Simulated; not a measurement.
# Timings for Ga6Al10As7: PBE and HSE06

The system is an interface cell of composition Ga6Al10As7. A run at the HSE06 level (23 atoms, 4×4×1 k mesh) took 74 s, on 8 threads of an Intel Xeon Platinum 8375C (Ice Lake), building on an earlier run.

Cell: 23 atoms, edges of 3.997, 3.997 and 29.252 Å, angles of 90°. Single points, run with an electronic-structure code. Settings: plane waves to 420 eV with PAW; no spin polarisation. Hardware for each run: 8 threads of an Intel Xeon Platinum 8375C (Ice Lake).
- PBE (8×8×1 mesh): 8.2 s; no gap
- HSE06 (4×4×1 mesh; started from an earlier run; also fields on a grid): 74 s; no gap

No ratio is drawn from the two times, since the runs differ in settings.

The HSE06 run was launched with `dft run input.yaml --threads 8 --pin off --max-ram 23552MiB --backend cpu --events-out ev --progress --plain --runs-dir out`.

Times are wall-clock times, each measured once on a host shared with other jobs, which makes it rough. The program was a development build of December 2026, and later builds may differ in speed. The results hold for the settings shown, and need not be converged.
